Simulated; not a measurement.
# How long does r²SCAN take for Rh7Sb?

The system is a crystal of composition Rh7Sb. A run at the r²SCAN level (8 atoms, 8×8×8 k mesh) took 2.1 min, on 1 thread of an AMD EPYC 7R43 (Zen 3). Every run below took under five minutes.

Cell: 8 atoms, space group Fm-3m, edges of 5.506 Å, angles of 60°, 14.75 Å³ per atom. Single points with forces, stress, bands on a path, DOS, Bader charges, populations and fields on a grid, computed with an electronic-structure code. Settings: an 8×8×8 k mesh; no spin polarisation. Hardware for each run: 1 thread of an AMD EPYC 7R43 (Zen 3).

| Method | Basis | Gap (eV) | Pressure (GPa) | Wall time |
| --- | --- | --- | --- | --- |
| PBE | PAW, 420 eV | none | 0.0 | 89 s |
| r²SCAN | PAW, 500 eV | none | −5.7 | 2.1 min |

No ratio is drawn from the two times, since the runs differ in settings.

The r²SCAN run was launched with `dft run input.yaml --threads 1 --pin off --max-ram 2560MiB --backend cpu --events-out ev --progress --plain --runs-dir out`.

Each time is the wall time of a single run on a shared host, where other jobs can slow it. The program was a development build of December 2026, and later builds may differ in speed. The results hold for the settings shown, and need not be converged.
